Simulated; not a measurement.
# WH5SF3: results and run times by method

WH5SF3 has 10 atoms, and is taken here as neutral and with spin multiplicity 1. A geometry optimisation at the PBE0-D4/def2-SVP level (117 basis functions) finished in 69 s, on 2 threads of an AMD EPYC 7R43 (Zen 3). Every run below took under five minutes.

Neighbour distances at the start: W–F 1.82 to 1.92 Å, W–H 1.67 to 1.73 Å, S–H 1.35 to 1.38 Å. No bond of normal length joins WH3F3 and H2S, which come within 2.13 Å. Geometry optimisation, computed with an electronic-structure code. Settings: def2-SVP (117 functions); core potential. PBE0-D4 took 69 s on 2 threads of an AMD EPYC 7R43 (Zen 3). Result: energy −767.11385 hartree, dipole 3.07 D.

Neighbour distances at the start: W–F 1.85 to 1.89 Å, W–H 1.70 to 1.72 Å, S–H 1.36 to 1.38 Å. No bond of normal length joins WH3F3 and H2S, which come within 1.86 Å. Geometry optimisation, computed with an electronic-structure code. Settings: def2-SVP (117 functions); core potential. r²SCAN-D4 took 43 s on 4 threads of an Intel Xeon Platinum 8259CL (Cascade Lake). Result: energy −767.41302 hartree, dipole 3.66 D.

The PBE0-D4 run was launched with `dft run input.yaml --threads 2 --pin off --max-ram 3072MiB --backend cpu --events-out ev --progress --plain --runs-dir out`.

Each time is the wall time of a single run on a shared host, where other jobs can slow it. The program was a development build of December 2026, and later builds may differ in speed. Unless noted, its times include a search for a lower state from other starts. Results belong to these settings; their convergence is not shown here.
